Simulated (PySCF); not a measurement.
# C5H8O: results and run times by method

C5H8O (SMILES C#CC(C)(C)O) has 14 atoms, and is taken here as neutral and with spin multiplicity 1. An NMR calculation at the PBE0/pcSseg-1 level (142 basis functions) took 37 s in PySCF, on 1 thread of an Intel Xeon at 2.5 GHz. Every run below took under five minutes.

Neighbour distances: C–O 1.42 Å, C–C 1.21 to 1.53 Å, O–H 0.96 Å, C–H 1.07 to 1.10 Å. TDDFT calculation with polarisability, computed with PySCF 2.14.0 (with in-house routines). Settings: def2-SVPD (187 functions); density fitting; continuum solvent, water. ωB97X-D (6 singlets) took 64 s on 1 thread of an Intel Xeon at 2.5 GHz. Result: lowest singlet excitation 6.54 eV, HOMO–LUMO gap 11.99 eV.

The geometry is the same as above. NMR calculation, run with PySCF 2.14.0 (with in-house routines). Settings: pcSseg-1 (142 functions); density fitting; continuum solvent, water. PBE0 took 37 s on 1 thread of an Intel Xeon at 2.5 GHz. Result: mean C shielding 124.4 ppm, mean H shielding 29.62 ppm, HOMO–LUMO gap 8.69 eV.

Each time is the wall time of a single run on a host shared with other jobs, which makes it rough. Results belong to these settings; their convergence is not shown here.
